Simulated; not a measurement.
# PbSe2 at 6 levels of theory: results, times and hardware

PbSe2 has 3 atoms, and is taken here with a charge of +1 and with spin multiplicity 2. A run at the CCSD(T)/def2-SVP level (90 basis functions) needed 29 s, on 4 threads of an Arm Neoverse V2, building on an earlier run. Every run below took under a minute.

Neighbour distances: Pb–Se 2.40 Å. Single points, computed with an electronic-structure code. Settings: unrestricted; no search from other starts; core potential; started from an earlier run. Each one ran with 4 threads of an Arm Neoverse V2.

| Method | Basis | Energy (hartree) | Correlation energy (hartree) | Wall time | Notes |
| --- | --- | --- | --- | --- | --- |
| PBE-D4 | def2-TZVP (146 functions) | −4995.04012 | – | 13 s | also forces |
| r²SCAN-D4 | def2-TZVP (146 functions) | −4995.78090 | – | 24 s |  |
| HF | def2-TZVP (146 functions) | −4991.27330 | – | 7.5 s |  |
| CAM-B3LYP-D4 | def2-TZVP (146 functions) | −4995.91176 | – | 21 s |  |
| PBE0-D4 | def2-TZVP (146 functions) | −4995.14382 | – | 17 s |  |
| CCSD(T) | def2-SVP (90 functions) | −4991.22426 | −0.55996 | 29 s | 22 frozen orbitals |

No ratio to PBE-D4/def2-TZVP is drawn for the higher levels, since the runs differ in settings. ⟨S²⟩ of the unrestricted determinant reaches 1.18, against 0.75 for a pure spin state.

The CCSD(T)/def2-SVP run was launched with `dft run in.yaml --threads 4 --pin off --events-out ev --progress --plain --max-ram 3916MiB`.

Each time is the wall time of a single run on a host shared with other jobs, which makes it rough. The times of the program are those of a development build of December 2026. Results belong to these settings; their convergence is not shown here.
